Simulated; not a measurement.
# The cost of calculations on CaPb

The system is a crystal of composition CaPb. A relaxation of cell and atoms at the r²SCAN level (4 atoms, 10×10×10 k mesh) finished in 36 s, on 1 thread of a virtual AMD Turin (Zen 5). Every run below took under a minute.

Starting cell: 4 atoms, space group Fd-3m, edges of 5.570 Å, angles of 60°, 30.55 Å³ per atom. Relaxations of cell and atoms, computed with an electronic-structure code. Settings: a 10×10×10 k mesh; no spin polarisation.

| Method | Basis | Relaxed volume (Å³/atom) | Gap (eV) | Wall time | Hardware | Notes |
| --- | --- | --- | --- | --- | --- | --- |
| PBE | PAW, 420 eV | 32.83 | none | 49 s | 1 thread, Intel Xeon Platinum 8375C (Ice Lake) |  |
| r²SCAN | PAW, 500 eV | 31.98 | none | 36 s | 1 thread, virtual AMD Turin (Zen 5) | also fields on a grid |

No cost ratio is given, since the runs differ in hardware and settings.

The r²SCAN run was launched with `dft run input.yaml --threads 1 --pin off --max-ram 3072MiB --backend cpu --events-out ev --progress --plain --runs-dir out`.

Times are wall-clock times, each measured once on a host shared with other jobs, which makes it rough. The times of the program are those of a development build of December 2026. Results belong to these settings; their convergence is not shown here.
